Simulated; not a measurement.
# What PBE and r²SCAN cost for MgCd2S3

The system is a crystal of composition MgCd2S3. A run at the r²SCAN level (12 atoms, 6×6×4 k mesh) needed 3.0 min, on 1 thread of an AMD EPYC (Zen 3). Every run below took under ten minutes.

Cell: 12 atoms, space group Cmc2_1, edges of 7.173, 7.173 and 6.731 Å, angles of 90°, 90° and 60°, 24.99 Å³ per atom. Single points, run with an electronic-structure code. Settings: a 6×6×4 k mesh; no spin polarisation. Each one ran with 1 thread of an AMD EPYC (Zen 3).

| Method | Basis | Gap (eV) | Pressure (GPa) | Largest force (eV/Å) | Wall time | Notes |
| --- | --- | --- | --- | --- | --- | --- |
| PBE | PAW, 420 eV | 1.83 | – | – | 5.5 min | started from an earlier run; also bands on a path |
| r²SCAN | PAW, 500 eV | 2.33 | −1.3 | 0.018 | 3.0 min | also forces and stress |

No cost ratio is given, since the runs differ in settings.

The r²SCAN run was launched with `dft run input.yaml --threads 1 --pin off --max-ram 2560MiB --backend cpu --events-out ev --progress --plain --runs-dir out`.

Each time is the wall time of a single run on a host shared with other jobs, which makes it rough. The times of the program are those of a development build of December 2026. Gaps are read on the k mesh, which can miss the band edges. Results belong to these settings; their convergence is not shown here.
